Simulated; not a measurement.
# MgNH2 at 6 levels of theory: results, times and hardware

MgNH2 has 4 atoms, and is taken here with a charge of −1 and with spin multiplicity 1. A run at the CCSD(T)/def2-TZVPPD level (106 basis functions) finished in 1.9 s, on 2 threads of an Intel Xeon 6975P-C (Granite Rapids). Every run below took under ten seconds.

Neighbour distances: Mg–N 1.81 Å, Mg–H 1.76 Å, N–H 1.01 Å. Single points, run with an electronic-structure code. Settings: def2-TZVPPD (106 functions). Each one ran with 2 threads of an Intel Xeon 6975P-C (Granite Rapids).

| Method | Energy (hartree) | Correlation energy (hartree) | HOMO–LUMO gap (eV) | Wall time | Notes |
| --- | --- | --- | --- | --- | --- |
| PBE-D4 | −255.82806 | – | – | 0.40 s |  |
| r²SCAN-D4 | −255.95581 | – | – | 0.70 s |  |
| B3LYP-D4 | −256.04715 | – | – | 0.45 s |  |
| PBE0-D4 | −255.83751 | – | 3.17 | 0.45 s |  |
| ωB97M-V | −255.97507 | – | – | 1.4 s |  |
| CCSD(T) | −255.65153 | −0.49075 | – | 1.9 s | 2 frozen orbitals |

With matching settings and hardware, CCSD(T) took about 1.4 times as long as ωB97M-V. The highest filled level lies above zero in at least one run, where the extra charge is then held only by the finite basis.

The CCSD(T) run was launched with `dft run in.yaml --threads 2 --pin off --events-out ev --progress --plain --max-ram 4352MiB`.

Times are wall-clock times, each measured once on a host shared with other jobs, which makes it rough. The program was a development build of December 2026, and later builds may differ in speed. Unless noted, its times include a search for a lower state from other starts. Results belong to these settings; their convergence is not shown here.
